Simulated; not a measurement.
# CH8InOSi at 3 levels of theory: results, times and hardware

CH8InOSi (SMILES [CH3][In]([OH2+])[SiH3]) has 12 atoms, and is taken here with a charge of +1 and with spin multiplicity 1. A run at the CCSD(T)/def2-SVP level (112 basis functions) finished in 14 s, on 2 threads of an Arm Neoverse V1.

Neighbour distances include: In–Si 2.58 Å, In–O 2.32 Å, In–C 2.13 Å, Si–H 1.49 Å. Single points, run with an electronic-structure code. Settings: core potential. Hardware for each run: 2 threads of an Arm Neoverse V1.

| Method | Basis | Energy (hartree) | Correlation energy (hartree) | Wall time | Notes |
| --- | --- | --- | --- | --- | --- |
| MP2 | def2-TZVPP (266 functions) | −596.23401 | −0.83599 | 7.5 s | 11 frozen orbitals |
| CCSD(T) | def2-SVP (112 functions) | −595.74348 | −0.59431 | 14 s | 11 frozen orbitals |

No ratio is drawn from the two times, since the runs differ in settings.

Another geometry was used too. Neighbour distances include: In–Si 2.73 Å, In–O 2.54 Å, In–C 2.30 Å, Si–H 1.47 Å. Single point, run with an electronic-structure code. Settings: def2-SVP (112 functions); no search from other starts; core potential. r²SCAN-D4 took 2.0 s on 2 threads of an Arm Neoverse V1. Result: energy −597.32715 hartree.

The CCSD(T)/def2-SVP run was launched with `dft run input.yaml --threads 2 --pin off --max-ram 4350MiB --events-out events.jsonl --progress --plain --runs-dir runs`.

Times are wall-clock times, each measured once on a shared host, where other jobs can slow it. The program was a development build of December 2026, and later builds may differ in speed. Unless noted, its times include a search for a lower state from other starts. Results belong to these settings; their convergence is not shown here.
